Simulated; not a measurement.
# CH3BClMg at 2 levels of theory: results, times and hardware

CH3BClMg has 7 atoms, and is taken here with a charge of −1 and with spin multiplicity 1. A run at the r²SCAN-D4/def2-SVPD level (112 basis functions) finished in 1.8 s, on 2 threads of an Arm Neoverse V1. Every run below took under ten seconds.

Neighbour distances include: Mg–Cl 2.33 Å, Mg–C 2.20 Å, Mg–B 2.38 Å, B–C 1.34 Å. Single points, computed with an electronic-structure code. Hardware for each run: 2 threads of an Arm Neoverse V1.
- r²SCAN-D4 (def2-SVPD, 112 functions; no search from other starts): 1.8 s; energy −724.75416 hartree
- HF (STO-3G, 31 functions): 0.12 s; energy −715.12848 hartree

No cost ratio is given, since the runs differ in settings.

The r²SCAN-D4/def2-SVPD run was launched with `dft run input.yaml --threads 2 --pin off --max-ram 4350MiB --events-out events.jsonl --progress --plain --runs-dir runs`.

Times are wall-clock times, each measured once on a host shared with other jobs, which makes it rough. The times of the program are those of a development build of December 2026. Unless noted, its times include a search for a lower state from other starts. Results belong to these settings; their convergence is not shown here.
